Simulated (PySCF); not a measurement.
# C5H6Cl2O2 at 2 levels of theory: results, times and hardware

C5H6Cl2O2 (SMILES O=C1CC(Cl)C(Cl)CO1) has 15 atoms, and is taken here as neutral and with spin multiplicity 1. A TDDFT calculation at the PBE0/def2-SVPD level (248 basis functions) needed 60 s in PySCF, on 1 thread of an Arm Neoverse N1. Every run below took under five minutes.

Neighbour distances: C–Cl 1.79 Å, C–O 1.20 to 1.41 Å, C–C 1.52 Å, C–H 1.09 to 1.10 Å. TDDFT calculations with polarisability, run with PySCF 2.14.0 (with in-house routines). Settings: density fitting. Each one ran with 1 thread of an Arm Neoverse N1.

| Method | Basis | Lowest singlet excitation (eV) | HOMO–LUMO gap (eV) | Wall time | Notes |
| --- | --- | --- | --- | --- | --- |
| PBE0 | def2-SVPD (248 functions) | 5.85 | 7.89 | 60 s | 1 singlet; Tamm–Dancoff; continuum solvent, chloroform |
| X3LYP | cc-pVDZ (164 functions) | 5.60 | 7.33 | 49 s | 6 singlets and 2 triplets |

No ratio is drawn from the two times, since the runs differ in settings.

Times are wall-clock times, each measured once on a host shared with other jobs, which makes it rough. The results hold for the settings shown, and need not be converged.
